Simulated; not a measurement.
# Be4 at 2 levels of theory: results, times and hardware

Be4 has 4 atoms, and is taken here with a charge of +1 and with spin multiplicity 4, which need not be its ground state. A run at the r²SCAN50/x2c-TZVPPall level (76 basis functions) finished in 1.4 s, on 4 threads of an Intel Xeon Platinum 8488C (Sapphire Rapids). Every run below took under ten seconds.

Neighbour distances: Be–Be 2.14 Å. Single point, computed with an electronic-structure code. Settings: x2c-TZVPPall (76 functions); restricted open-shell; no search from other starts. r²SCAN50 took 1.4 s on 4 threads of an Intel Xeon Platinum 8488C (Sapphire Rapids). Result: energy −58.44879 hartree.

The starting geometry is the same as above. Geometry optimisation, computed with an electronic-structure code. Settings: def2-TZVP (76 functions); unrestricted; no search from other starts. PBE took 6.0 s on 4 threads of an Intel Xeon Platinum 8488C (Sapphire Rapids). Result: energy −58.39310 hartree.

The r²SCAN50/x2c-TZVPPall run was launched with `dft run in.yaml --threads 4 --pin off --events-out ev --progress --plain --max-ram 3916MiB`.

Times are wall-clock times, each measured once on a host shared with other jobs, which makes it rough. The program was a development build of December 2026, and later builds may differ in speed. The results hold for the settings shown, and need not be converged.
